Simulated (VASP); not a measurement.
# Timings for IrAu2: PBE and r²SCAN

The system is a crystal of composition IrAu2. A run at the r²SCAN level (6 atoms, 8×8×8 k mesh) took 7.2 min in VASP, with 1 MPI rank on an Intel Xeon Platinum 8375C (Ice Lake). Every run below took under ten minutes.

Starting cell: 6 atoms, space group Fd-3m, edges of 5.234 Å, angles of 60°, 16.89 Å³ per atom. Relaxation of cell and atoms, run with VASP 6.6.1. Settings: plane waves to 600 eV with PAW (Au, Ir); a 4×4×4 k mesh; no spin polarisation. PBE took 3.5 min with 1 MPI rank on an Intel Xeon Platinum 8259CL (Cascade Lake). Result: relaxed volume 17.83 Å³/atom, no gap.

Another cell: 6 atoms, space group Fd-3m, edges of 5.367 Å, angles of 60°, 18.22 Å³ per atom. Single point, run with VASP 6.6.1. Settings: plane waves to 520 eV with PAW (Au, Ir); an 8×8×8 k mesh; no spin polarisation. r²SCAN took 7.2 min with 1 MPI rank on an Intel Xeon Platinum 8375C (Ice Lake). Result: no gap, pressure −6.8 GPa.

The time of r²SCAN includes a first step with PBE, which took 1.8 min. A busy host probably lengthened the run of r²SCAN.

Each step of the r²SCAN run was launched with `mpirun -np 1 vasp_std > vasp.out`.

Times are wall-clock times, each measured once on a shared host, where other jobs can slow it. Results belong to these settings; their convergence is not shown here.
